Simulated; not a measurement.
Timings for Si52O: PBE, HSE06 and more

The system is a supercell of composition Si52O. A run at the HSE06 level (53 atoms, 1×1×1 shifted k mesh) needed 36 s, on 8 threads of an Intel Xeon 6975P-C (Granite Rapids), building on an earlier run.

Cell: 53 atoms, edges of 11.603 Å, angles of 60°, 20.84 Å³ per atom. Single points with forces, run with an electronic-structure code. Settings: no spin polarisation. Each run used 8 threads of an Intel Xeon 6975P-C (Granite Rapids).

Method  Basis                         k mesh         Gap (eV)  Largest force (eV/Å)  Wall time  Notes
PBE     PAW (an earlier set), 420 eV  2×2×2 shifted  0.08      0.039                 6.5 s      started from an earlier run; also populations and analysis of states
r²SCAN  PAW (an earlier set), 500 eV  2×2×2 shifted  0.11      0.302                 22 s
HSE06   PAW (an earlier set), 420 eV  1×1×1 shifted  0.47      0.660                 36 s       started from an earlier run; also populations and analysis of states

No ratio to PBE is drawn for r²SCAN or HSE06, since the runs differ in settings. At one k point in this cell, the results of HSE06 may be off.

The HSE06 run was launched with:
    dft run input.yaml --threads 8 --pin off --max-ram 18841MiB --backend cpu --events-out ev --progress --plain --runs-dir out

Times are wall-clock times, each measured once on a host shared with other jobs, which makes it rough. The program was a development build of December 2026, and later builds may differ in speed. Gaps lie between the cell's highest filled and lowest empty level on the k mesh. The results hold for the settings shown, and need not be converged.
